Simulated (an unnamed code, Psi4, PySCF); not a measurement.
# What CCSD(T) cost for InH3SO2

InH3SO2 (SMILES [OH][In]([OH])[SH]) has 7 atoms, and is taken here as neutral and with spin multiplicity 1. A run at the CCSD(T)/def2-TZVPP level (196 basis functions) finished in 66 s in the unnamed code, on 4 threads of an Arm Neoverse V2.

Neighbour distances: In–S 2.36 Å, In–O 1.97 to 1.98 Å, S–H 1.34 Å, O–H 0.96 Å. Single points, run with the unnamed code. Settings: core potential. Hardware for each run: 4 threads of an Arm Neoverse V2.

| Method | Basis | Energy (hartree) | Correlation energy (hartree) | HOMO–LUMO gap (eV) | Dipole (D) | Wall time | Notes |
| --- | --- | --- | --- | --- | --- | --- | --- |
| BLYP-D4 | def2-TZVPP (196 functions) | −740.67687 | – | 3.75 | – | 1.2 s |  |
| revPBE-D4 | def2-TZVPP (196 functions) | −740.67506 | – | 3.95 | – | 1.1 s |  |
| B97M-V | def2-TZVPP (196 functions) | −740.58566 | – | 4.37 | – | 4.7 s |  |
| r²SCAN-D4 | def2-TZVPP (196 functions) | −740.70700 | – | 4.43 | 0.77 | 2.8 s | also forces |
| HSE06-D4 | def2-TZVPP (196 functions) | −740.42121 | – | 5.29 | – | 2.0 s |  |
| PBE0-D4 | def2-TZVPP (196 functions) | −740.43665 | – | 6.06 | – | 1.8 s |  |
| r²SCAN0-D4 | def2-TZVPP (196 functions) | −740.64078 | – | 6.41 | – | 3.1 s |  |
| PBE-QIDH | def2-TZVPP (196 functions) | −740.12473 | – | – | – | 3.4 s | 11 frozen orbitals |
| MP2 | def2-QZVPP (356 functions) | −739.58215 | −1.19733 | – | – | 8.5 s | 11 frozen orbitals |
| RPA@PBE | def2-TZVPP (196 functions) | −739.73452 | −1.43670 | – | – | 3.6 s | 11 frozen orbitals |
| CCSD(T) | def2-TZVPP (196 functions) | −739.36225 | −0.99796 | – | – | 66 s | 11 frozen orbitals |

With matching settings and hardware, PBE-QIDH/def2-TZVPP took about 2.7 times as long as BLYP-D4/def2-TZVPP, RPA@PBE/def2-TZVPP about 2.8 times and CCSD(T)/def2-TZVPP about 52 times. No ratio to BLYP-D4/def2-TZVPP is drawn for r²SCAN-D4/def2-TZVPP or MP2/def2-QZVPP, since the runs differ in settings.

Neighbour distances: In–S 2.36 Å, In–O 1.97 to 1.98 Å, S–H 1.34 Å, O–H 0.96 Å. Single points, computed with PySCF 2.14.0. Settings: def2-TZVPP (196 functions); core potential. Each run used 1 thread of an Arm Neoverse V2.

| Method | Energy (hartree) | Correlation energy (hartree) | HOMO–LUMO gap (eV) | Dipole (D) | Notes |
| --- | --- | --- | --- | --- | --- |
| PBE-D4 | −740.41249 | – | 3.88 | 0.75 |  |
| r²SCAN-D4 | −740.70699 | – | 4.43 | 0.76 |  |
| PBE0-D4 | −740.43666 | – | 6.06 | 0.83 |  |
| B2PLYP | −740.29949 | – | – | – | 11 frozen orbitals |
| MP2 | −739.31539 | −0.95110 | – | – | 11 frozen orbitals |

No ratio to PBE-D4 is drawn for the higher levels, since the runs differ in settings.

Neighbour distances: In–S 2.36 Å, In–O 1.97 to 1.98 Å, S–H 1.34 Å, O–H 0.96 Å. Single points, run with Psi4 1.11. Settings: density fitting; core potential. Each run used 2 threads of an Intel Xeon Platinum 8488C (Sapphire Rapids).

| Method | Basis | Energy (hartree) | Correlation energy (hartree) | HOMO–LUMO gap (eV) | Dipole (D) | Notes |
| --- | --- | --- | --- | --- | --- | --- |
| PBE-D4 | def2-TZVPP (196 functions) | −740.41260 | – | 3.88 | 0.75 |  |
| r²SCAN-D4 | def2-TZVPP (196 functions) | −740.70729 | – | 4.43 | 0.76 |  |
| B3LYP-D4 | def2-TZVPP (196 functions) | −740.82660 | – | 5.47 | 0.87 |  |
| MP2 | def2-QZVPP (356 functions) | −739.58174 | −1.19708 | – | – | 11 frozen orbitals; density fitting for correlation |
| CCSD(T) | def2-TZVPP (196 functions) | −739.36279 | −0.99862 | – | – | 11 frozen orbitals; density fitting for correlation |

No ratio to PBE-D4/def2-TZVPP is drawn for the higher levels, since the runs differ in settings.

The CCSD(T)/def2-TZVPP (unnamed code) run was launched with `dft run in.yaml --threads 4 --pin off --events-out ev --progress --plain --max-ram 10444MiB`.

Times are wall-clock times, each measured once on a host shared with other jobs, which makes it rough. The times of the unnamed code are those of a development build of December 2026. Unless noted, its times include a search for a lower state from other starts. Results belong to these settings; their convergence is not shown here.
